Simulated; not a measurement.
# B2SiH4O at 6 levels of theory: results, times and hardware

B2SiH4O has 8 atoms, and is taken here as neutral and with spin multiplicity 1. A run at the CCSD(T)/def2-TZVPP level (191 basis functions) needed 27 s, on 2 threads of an Intel Xeon Platinum 8488C (Sapphire Rapids). Every run below took under a minute.

Neighbour distances include: Si–O 1.95 Å, B–Si 1.98 to 2.23 Å, B–O 1.48 Å, B–B 1.60 Å. Single points, computed with an electronic-structure code. Settings: def2-TZVPP (191 functions). Each run used 2 threads of an Intel Xeon Platinum 8488C (Sapphire Rapids).
- PBE-D4: 1.4 s; energy −416.53725 hartree
- r²SCAN-D4: 2.8 s; energy −416.74376 hartree
- B3LYP-D4: 2.1 s; energy −416.88201 hartree
- PBE0-D4: 2.1 s; energy −416.57258 hartree, HOMO–LUMO gap 4.30 eV
- ωB97M-V: 5.5 s; energy −416.77207 hartree
- CCSD(T) (8 frozen orbitals): 27 s; energy −416.12449 hartree, correlation energy −0.63173 hartree

On like hardware and at like settings, r²SCAN-D4 took about 1.9 times as long as PBE-D4, ωB97M-V about 3.8 times and CCSD(T) about 18 times.

The CCSD(T) run was launched with `dft run in.yaml --threads 2 --pin off --events-out ev --progress --plain --max-ram 4352MiB`.

Times are wall-clock times, each measured once on a host shared with other jobs, which makes it rough. The program was a development build of December 2026, and later builds may differ in speed. Unless noted, its times include a search for a lower state from other starts. The results hold for the settings shown, and need not be converged.
